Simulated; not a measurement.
# The cost of calculations on C2O2S

C2O2S (SMILES O=C=O.[C-]#[S+]) has 5 atoms, and is taken here as neutral and with spin multiplicity 1. A run at the r²SCAN-D4/def2-SVP level (74 basis functions) needed 1.4 s, on 1 thread of an Arm Neoverse V2. Every run below took under ten seconds.

Neighbour distances: C–S 1.52 Å, C–O 1.14 to 1.15 Å. No bond of normal length joins CO2 and CS, which come within 2.92 Å. Single points, run with an electronic-structure code. Each run used 1 thread of an Arm Neoverse V2.

| Method | Basis | Energy (hartree) | Wall time | Notes |
| --- | --- | --- | --- | --- |
| r²SCAN-D4 | def2-SVP (74 functions) | −624.35707 | 1.4 s | no search from other starts |
| HF | STO-3G (29 functions) | −615.53121 | 0.12 s |  |

No ratio is drawn from the two times, since the runs differ in settings.

The r²SCAN-D4/def2-SVP run was launched with `dft run input.yaml --threads 1 --pin off --max-ram 2610MiB --events-out events.jsonl --progress --plain --runs-dir runs`.

Times are wall-clock times, each measured once on a shared host, where other jobs can slow it. The program was a development build of December 2026, and later builds may differ in speed. Unless noted, its times include a search for a lower state from other starts. The results hold for the settings shown, and need not be converged.
